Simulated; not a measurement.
# How long does r²SCAN take for MgSi?

The system is a crystal of composition MgSi. A relaxation of cell and atoms at the r²SCAN level (2 atoms, 6×6×6 k mesh) took 3.3 s, on 1 thread of a virtual AMD Turin (Zen 5). Every run below took under ten seconds.

Starting cell: 2 atoms, space group Fm-3m, edges of 3.796 Å, angles of 60°, 19.34 Å³ per atom. Relaxations of cell and atoms, computed with an electronic-structure code. Settings: a 6×6×6 k mesh; no spin polarisation.

| Method | Basis | Relaxed volume (Å³/atom) | Gap (eV) | Wall time | Hardware |
| --- | --- | --- | --- | --- | --- |
| PBE | PAW, 420 eV | 20.76 | none | 2.1 s | 1 thread, Arm Neoverse V1 |
| r²SCAN | PAW, 500 eV | 20.66 | none | 3.3 s | 1 thread, virtual AMD Turin (Zen 5) |

No cost ratio is given, since the runs differ in hardware and settings.

The r²SCAN run was launched with `dft run input.yaml --threads 1 --pin off --max-ram 3072MiB --backend cpu --events-out ev --progress --plain --runs-dir out`.

Times are wall-clock times, each measured once on a host shared with other jobs, which makes it rough. The times of the program are those of a development build of December 2026. Results belong to these settings; their convergence is not shown here.
